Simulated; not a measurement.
Timings for Al16CN14: PBE, HSE06 and more

The system is a supercell of composition Al16CN14 with a charge of +1 per cell. A run at the HSE06 level (31 atoms, 1×1×1 shifted k mesh) finished in 24 s, on 8 threads of an Arm Neoverse V2, building on an earlier run. Every run below took under a minute.

Cell: 31 atoms, edges of 6.260, 6.260 and 10.035 Å, angles of 90°, 90° and 120°, 10.98 Å³ per atom. Single points with forces, computed with an electronic-structure code. Settings: a 1×1×1 shifted k mesh; spin-polarised; total moment held. Each run used 8 threads of an Arm Neoverse V2.

Method  Basis                         Gap (eV)  Largest force (eV/Å)  Net moment (μB)  Wall time  Notes
PBE     PAW (an earlier set), 550 eV  0.97      0.027                 1.00             4.3 s
r²SCAN  PAW (an earlier set), 500 eV  1.44      0.203                 1.00             7.5 s
HSE06   PAW (an earlier set), 420 eV  1.86      0.294                 1.00             24 s       started from an earlier run; also populations, field gradients and analysis of states

No ratio to PBE is drawn for r²SCAN or HSE06, since the runs differ in settings. At one k point in this cell, the results of HSE06 may be off.

The HSE06 run was launched with:
    dft run input.yaml --threads 8 --pin off --max-ram 19783MiB --backend cpu --events-out ev --progress --plain --runs-dir out

Each time is the wall time of a single run on a shared host, where other jobs can slow it. The times of the program are those of a development build of December 2026. With spin, its times can include a search for a lower state. Gaps lie between the cell's highest filled and lowest empty level on the k mesh. The 1×1×1 mesh is coarse, and a denser one would cost more. Results belong to these settings; their convergence is not shown here.
